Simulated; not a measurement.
K2S2: results and run times by method

K2S2 has 4 atoms, and is taken here with a charge of −1 and with spin multiplicity 4, which need not be its ground state. A run at the CCSD(T)/def2-TZVPD level (164 basis functions) finished in 39 s, on 4 threads of an Arm Neoverse V1, building on an earlier run.

Neighbour distances: K–S 3.17 Å, S–S 2.01 Å. Single points, run with an electronic-structure code. Settings: unrestricted; no search from other starts. Each run used 4 threads of an Arm Neoverse V1.

Method     Basis                       Energy (hartree)  Correlation energy (hartree)  Wall time  Notes
PBE-D4     def2-TZVPD (164 functions)  −1995.57560       –                             4.0 s      started from an earlier run
B97M-V     def2-TZVPD (164 functions)  −1995.83041       –                             24 s       started from an earlier run
r²SCAN-D4  def2-TZVPD (164 functions)  −1996.21738       –                             12 s       started from an earlier run
HF         STO-3G (44 functions)       −1972.40390       –                             0.30 s
B3LYP-D4   def2-TZVPD (164 functions)  −1996.41325       –                             7.5 s      started from an earlier run
BHLYP-D4   def2-TZVPD (164 functions)  −1996.36165       –                             15 s       started from an earlier run
PBE0-D4    def2-TZVPD (164 functions)  −1995.73066       –                             8.0 s      started from an earlier run
RPA@PBE    def2-TZVPD (164 functions)  −1994.53848       −1.08637                      6.5 s      20 frozen orbitals; started from an earlier run
CCSD(T)    def2-TZVPD (164 functions)  −1994.22516       −0.73385                      39 s       20 frozen orbitals; started from an earlier run

No ratio to PBE-D4/def2-TZVPD is drawn for the higher levels, because of different settings or a start from an earlier run. The highest filled level lies above zero in at least one run, where the extra charge is then held only by the finite basis.

The CCSD(T)/def2-TZVPD run was launched with:
    dft run in.yaml --threads 4 --pin off --events-out ev --progress --plain --max-ram 3916MiB

Each time is the wall time of a single run on a host shared with other jobs, which makes it rough. The times of the program are those of a development build of December 2026. Results belong to these settings; their convergence is not shown here.
